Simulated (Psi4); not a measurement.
# The cost of calculations on AlH2O2F

AlH2O2F (SMILES [OH][Al]([OH])[F]) has 6 atoms, and is taken here as neutral and with spin multiplicity 3, which need not be its ground state. A run at the B2PLYP/def2-SVPD level (109 basis functions) finished in 24 s in Psi4, on 1 thread of an Intel Xeon 6975P-C (Granite Rapids). Every run below took under ten minutes.

Neighbour distances: Al–F 1.65 Å, Al–O 1.68 Å, O–H 0.96 Å. Single points, run with Psi4 1.11. Settings: def2-SVPD (109 functions); unrestricted. Hardware for each run: 1 thread of an Intel Xeon 6975P-C (Granite Rapids).

| Method | Energy (hartree) | Dipole (D) | Wall time | Notes |
| --- | --- | --- | --- | --- |
| r²SCAN | −493.48540 | 1.54 | 70 s | also forces |
| B3LYP | −493.64665 | 1.47 | 30 s | also forces |
| PBE0 | −493.24779 | 1.50 | 30 s | also forces |
| ωB97M-V | −493.51905 | 1.57 | 6.4 min |  |
| B2PLYP | −493.30554 | – | 24 s | 8 frozen orbitals; density fitting for correlation |

On like hardware and at like settings, PBE0 took about 0.43 times as long as r²SCAN. A ratio under one can come from fewer iterations or a quieter host. No ratio to r²SCAN is drawn for ωB97M-V or B2PLYP, since the runs differ in settings.

The B2PLYP run was launched with `psi4 -i alfh2o2.in -o alfh2o2.out -n 1`.

Times are wall-clock times, each measured once on a host shared with other jobs, which makes it rough. The results hold for the settings shown, and need not be converged.
